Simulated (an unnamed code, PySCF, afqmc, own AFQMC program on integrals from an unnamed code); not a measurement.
# CH2O: results and run times by method

CH2O has 4 atoms, and is taken here as neutral and with spin multiplicity 3, which need not be its ground state. A run at the CCSDT(Q)/cc-pVTZ level (88 basis functions) finished in 30 s in the unnamed code, on one NVIDIA H100 GPU and 2 threads of an AMD EPYC 7R13 (Zen 3).

Neighbour distances: C–O 1.20 Å, C–H 1.11 Å. Single points, computed with the unnamed code. Settings: unrestricted.

| Method | Basis | Energy (hartree) | Correlation energy (hartree) | Wall time | Hardware | Notes |
| --- | --- | --- | --- | --- | --- | --- |
| PBE | cc-pVTZ (88 functions) | −114.29030 | – | 16 s | 1 × NVIDIA H100 + 2 threads, AMD EPYC 7R13 (Zen 3) |  |
| r²SCAN | cc-pVTZ (88 functions) | −114.36499 | – | 14 s | 1 × NVIDIA H100 + 2 threads, AMD EPYC 7R13 (Zen 3) |  |
| HF | cc-pVTZ (88 functions) | −113.81560 | – | 0.72 s | 1 thread, AMD EPYC 7R13 (Zen 3) |  |
| B3LYP | cc-pVTZ (88 functions) | −114.42502 | – | 18 s | 1 × NVIDIA H100 + 2 threads, AMD EPYC 7R13 (Zen 3) |  |
| PBE0 | cc-pVTZ (88 functions) | −114.29292 | – | 26 s | 1 × NVIDIA H100 + 2 threads, AMD EPYC 7R13 (Zen 3) |  |
| ωB97M-V | cc-pVTZ (88 functions) | −114.37275 | – | 17 s | 1 × NVIDIA H100 + 2 threads, AMD EPYC 7R13 (Zen 3) |  |
| PBE-QIDH | cc-pVTZ (88 functions) | −114.26753 | – | 18 s | 1 × NVIDIA H100 + 2 threads, AMD EPYC 7R13 (Zen 3) | 2 frozen orbitals |
| RPA@PBE | cc-pVTZ (88 functions) | −114.38036 | −0.59907 | 20 s | 1 × NVIDIA H100 + 2 threads, AMD EPYC 7R13 (Zen 3) | 2 frozen orbitals |
| CCSD(T) | cc-pVTZ (88 functions) | −114.19741 | −0.38181 | 16 s | 1 × NVIDIA H100 + 2 threads, AMD EPYC 7R13 (Zen 3) | 2 frozen orbitals |
| CCSD(T) | def2-QZVPP (174 functions) | −114.23397 | −0.40675 | 3.9 s | 1 × NVIDIA H100 + 1 thread, AMD EPYC 7R13 (Zen 3) | 2 frozen orbitals |
| CCSDT(Q) | cc-pVTZ (88 functions) | −114.19886 | −0.38326 | 30 s | 1 × NVIDIA H100 + 2 threads, AMD EPYC 7R13 (Zen 3) | 2 frozen orbitals |

No ratio to PBE/cc-pVTZ is drawn for the higher levels, because of different hardware or settings or searches for a lower state. CCSDT(Q)/cc-pVTZ lies 1.45 millihartree below CCSD(T)/cc-pVTZ. A busy host probably lengthened several of these runs.

The geometry is the same as above. Single point, run with afqmc (an in-house AFQMC program). Settings: cc-pVDZ (38 functions); unrestricted; 12 correlated electrons; integrals made beforehand. AFQMC/CISD (phaseless, with the CISD trial state; statistical error 0.12 millihartree) result: energy −114.08190 hartree.

Another geometry was used too. Neighbour distances: C–O 1.27 Å, C–H 1.10 Å. Single points, computed with PySCF 2.14.0. Settings: STO-3G (12 functions); unrestricted. Hardware for each run: 1 thread of an Arm Neoverse V1.

| Method | Energy (hartree) | Correlation energy (hartree) | Dipole (D) | Notes |
| --- | --- | --- | --- | --- |
| PBE | −112.73115 | – | 0.90 |  |
| r²SCAN | −112.82305 | – | 0.89 |  |
| HF | −112.30989 | – | 0.88 |  |
| B3LYP | −112.86136 | – | 0.87 |  |
| B2PLYP | −112.70075 | – | – | 2 frozen orbitals |
| MP2 | −112.36715 | −0.05726 | – | 2 frozen orbitals |
| CISD | −112.38903 | −0.07914 | – | 2 frozen orbitals |
| CCSD(T) | −112.39258 | −0.08269 | – | 2 frozen orbitals |
| CCSDT | −112.39298 | −0.08309 | – | 2 frozen orbitals |

No ratio to PBE is drawn for the higher levels, because of a very short run. CCSDT lies 0.40 millihartree below CCSD(T).

The geometry is the same as just above. Single points, run with the unnamed code. Settings: STO-3G (12 functions); unrestricted. Hardware for each run: 1 thread of an Arm Neoverse V1.

| Method | Energy (hartree) | Wall time | Notes |
| --- | --- | --- | --- |
| PBE | −112.73115 | 0.91 s |  |
| full CI | −112.39302 | 0.32 s | 2 frozen orbitals |

The CCSDT(Q)/cc-pVTZ run was launched with `dft run in.yaml --threads 2 --pin off --events-out ev --progress --plain --max-ram 24576MiB --backend cuda --devices 0, --max-vram 18GiB`.

Each time is the wall time of a single run on a shared host, where other jobs can slow it. Other jobs may have used the GPU too. The times of the unnamed code are those of a development build of December 2026. Unless noted, its times include a search for a lower state from other starts. The results hold for the settings shown, and need not be converged.
